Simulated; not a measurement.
# The cost of calculations on RbLaS2

The system is a crystal of composition RbLaS2. A relaxation of cell and atoms at the r²SCAN+rVV10 level (4 atoms, 6×6×4 k mesh) needed 69 s, on 2 threads of an Intel Xeon Platinum 8259CL (Cascade Lake). Every run below took under five minutes.

Starting cell: 4 atoms, space group P4/mmm, edges of 4.353, 4.353 and 5.910 Å, angles of 90°, 28.00 Å³ per atom. Relaxation of cell and atoms, computed with an electronic-structure code. Settings: plane waves to 500 eV with PAW; a 6×6×4 k mesh; no spin polarisation. r²SCAN+rVV10 took 69 s on 2 threads of an Intel Xeon Platinum 8259CL (Cascade Lake). Result: relaxed volume 28.70 Å³/atom, gap 0.69 eV.

Starting cell: 4 atoms, space group P4/mmm, edges of 4.523, 4.523 and 6.033 Å, angles of 90°, 30.85 Å³ per atom. Relaxation of cell and atoms, computed with an electronic-structure code. Further output: fields on a grid. Settings: plane waves to 420 eV with PAW; a 6×6×4 k mesh; no spin polarisation. PBEsol took 19 s on 2 threads of an Intel Xeon Platinum 8259CL (Cascade Lake). Result: relaxed volume 28.00 Å³/atom, gap 0.37 eV.

The r²SCAN+rVV10 run was launched with `dft run input.yaml --threads 2 --pin off --max-ram 2211MiB --backend cpu --events-out ev --progress --plain --runs-dir out`.

Each time is the wall time of a single run on a shared host, where other jobs can slow it. The program was a development build of December 2026, and later builds may differ in speed. Gaps are read on the k mesh, which can miss the band edges. Results belong to these settings; their convergence is not shown here.
